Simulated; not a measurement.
# How long does CCSD(T) take for GaBSiNH6?

GaBSiNH6 has 10 atoms, and is taken here with a charge of +1 and with spin multiplicity 1. A run at the CCSD(T)/def2-SVP level (108 basis functions) finished in 9.3 s, on 2 threads of an Arm Neoverse V2. Every run below took under a minute.

Neighbour distances include: Ga–Si 2.42 Å, Si–N 1.79 Å, B–N 1.39 Å, Ga–H 1.56 Å. Single points, computed with an electronic-structure code. Each run used 2 threads of an Arm Neoverse V2.

| Method | Basis | Energy (hartree) | Correlation energy (hartree) | HOMO–LUMO gap (eV) | Wall time | Notes |
| --- | --- | --- | --- | --- | --- | --- |
| PBE0 | def2-TZVPD (225 functions) | −2296.89582 | – | 6.01 | 10 s | also forces |
| MP2 | def2-TZVPP (236 functions) | −2295.29595 | −0.63715 | – | 6.0 s | 16 frozen orbitals |
| CCSD(T) | def2-SVP (108 functions) | −2294.81449 | −0.60203 | – | 9.3 s | 16 frozen orbitals |

No ratio to PBE0/def2-TZVPD is drawn for MP2/def2-TZVPP or CCSD(T)/def2-SVP, since the runs differ in settings.

Another geometry was used too. Neighbour distances include: Ga–Si 2.57 Å, Si–N 1.74 Å, B–N 1.40 Å, Ga–H 1.67 Å. Single point, run with an electronic-structure code. Settings: def2-SVP (108 functions); no search from other starts. r²SCAN-D4 took 2.4 s on 2 threads of an Arm Neoverse V2. Result: energy −2296.82778 hartree, HOMO–LUMO gap 4.22 eV.

The CCSD(T)/def2-SVP run was launched with `dft run input.yaml --threads 2 --pin off --max-ram 4350MiB --events-out events.jsonl --progress --plain --runs-dir runs`.

Each time is the wall time of a single run on a host shared with other jobs, which makes it rough. The program was a development build of December 2026, and later builds may differ in speed. Unless noted, its times include a search for a lower state from other starts. Results belong to these settings; their convergence is not shown here.
